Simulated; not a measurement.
# How long does CCSD(T) take for CuNH4O?

CuNH4O has 7 atoms, and is taken here as neutral and with spin multiplicity 3, which need not be its ground state. A run at the CCSD(T)/def2-TZVP level (131 basis functions) finished in 70 s, on 2 threads of an AMD EPYC 9R45 (Zen 5). Every run below took under five minutes.

Neighbour distances: Cu–O 1.77 Å, Cu–N 1.91 Å, O–H 0.96 Å, N–H 1.02 Å. Single points, run with an electronic-structure code. Settings: def2-TZVP (131 functions); unrestricted; no search from other starts. Hardware for each run: 4 threads of an AMD EPYC 9B14.
- PBE-D4 (started from an earlier run): 2.8 s; energy −1772.49111 hartree
- r²SCAN-D4 (started from an earlier run): 9.0 s; energy −1772.79413 hartree
- PBE0-D4: 4.5 s; energy −1772.47924 hartree

No ratio to PBE-D4 is drawn for r²SCAN-D4 or PBE0-D4, because of different settings or a start from an earlier run.

Another geometry was used too. Neighbour distances: Cu–O 1.84 Å, Cu–N 2.07 Å, O–H 0.97 Å, N–H 1.02 to 1.03 Å. Single point, computed with an electronic-structure code. Settings: def2-TZVP (131 functions); unrestricted. CCSD(T) (7 frozen orbitals) took 70 s on 2 threads of an AMD EPYC 9R45 (Zen 5). Result: energy −1771.67652 hartree, correlation energy −1.04100 hartree.

The CCSD(T) run was launched with `dft run input.yaml --threads 2 --pin off --max-ram 5220MiB --events-out events.jsonl --progress --plain --runs-dir runs`.

Each time is the wall time of a single run on a host shared with other jobs, which makes it rough. The times of the program are those of a development build of December 2026. Unless noted, its times include a search for a lower state from other starts. The results hold for the settings shown, and need not be converged.
